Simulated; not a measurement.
# How long does r²SCAN take for P2O5?

The system is a periodic cell of composition P2O5. A relaxation of the atoms at the r²SCAN level (28 atoms, 3×3×3 k mesh) took 15 min, on 4 threads of an Arm Neoverse N1.

Starting cell: 28 atoms, space group R3c, edges of 7.411 Å, angles of 87°, 14.48 Å³ per atom. Relaxations of the atoms, run with an electronic-structure code. Further output: populations and field gradients. Settings: no spin polarisation. Hardware for each run: 4 threads of an Arm Neoverse N1.
- PBE (plane waves to 420 eV with PAW; 5×5×5 mesh; also fields on a grid): 30 min; gap 1.13 eV
- r²SCAN (plane waves to 500 eV with PAW; 3×3×3 mesh): 15 min; gap 1.73 eV

No cost ratio is given, since the runs differ in settings.

The r²SCAN run was launched with `dft run input.yaml --threads 4 --pin off --max-ram 8192MiB --backend cpu --events-out ev --progress --plain --runs-dir out`.

Times are wall-clock times, each measured once on a host shared with other jobs, which makes it rough. The program was a development build of December 2026, and later builds may differ in speed. Gaps are read on the k mesh, which can miss the band edges. The results hold for the settings shown, and need not be converged.
